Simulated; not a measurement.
# How long does PBE0 take for C8H12Nb?

C8H12Nb has 21 atoms, and is taken here with a charge of −1 and with spin multiplicity 3, which need not be its ground state. A run at the PBE0-D4/def2-TZVP level (360 basis functions) finished in 37 s, on 4 threads of an Arm Neoverse V2. Every run below took under a minute.

Neighbour distances: Nb–C 2.10 Å, C–C 1.35 Å, C–H 1.10 Å. Single points, computed with an electronic-structure code. Settings: def2-TZVP (360 functions); unrestricted; no search from other starts; core potential. Each one ran with 4 threads of an Arm Neoverse V2.
- PBE-D4 (started from an earlier run): 12 s; energy −368.66994 hartree
- r²SCAN-D4 (started from an earlier run): 28 s; energy −368.89876 hartree
- PBE0-D4: 37 s; energy −368.66054 hartree

No ratio to PBE-D4 is drawn for r²SCAN-D4 or PBE0-D4, because of different settings or a start from an earlier run. The highest filled level lies above zero in at least one run, where the extra charge is then held only by the finite basis.

The PBE0-D4 run was launched with `dft run in.yaml --threads 4 --pin off --events-out ev --progress --plain --max-ram 6963MiB`.

Each time is the wall time of a single run on a host shared with other jobs, which makes it rough. The program was a development build of December 2026, and later builds may differ in speed. The results hold for the settings shown, and need not be converged.
